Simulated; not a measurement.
What HF and r²SCAN cost for C4H9NSe

C4H9NSe (SMILES [SeH]CCC1CN1) has 15 atoms, and is taken here as neutral and with spin multiplicity 1. A run at the r²SCAN-D4/def2-SVP level (147 basis functions) finished in 2.0 s, on 4 threads of an Arm Neoverse V1.

Neighbour distances include: C–Se 1.97 Å, C–N 1.44 to 1.45 Å, C–C 1.48 to 1.52 Å, Se–H 1.45 Å. Single points, computed with an electronic-structure code. Each run used 4 threads of an Arm Neoverse V1.

Method     Basis                     Energy (hartree)  Wall time  Notes
r²SCAN-D4  def2-SVP (147 functions)  −2613.51606       2.0 s      no search from other starts
HF         STO-3G (52 functions)     −2582.11020       0.22 s

No ratio is drawn from the two times, since the runs differ in settings.

The r²SCAN-D4/def2-SVP run was launched with:
    dft run input.yaml --threads 4 --pin off --max-ram 7830MiB --events-out events.jsonl --progress --plain --runs-dir runs

Times are wall-clock times, each measured once on a host shared with other jobs, which makes it rough. The program was a development build of December 2026, and later builds may differ in speed. Unless noted, its times include a search for a lower state from other starts. Results belong to these settings; their convergence is not shown here.
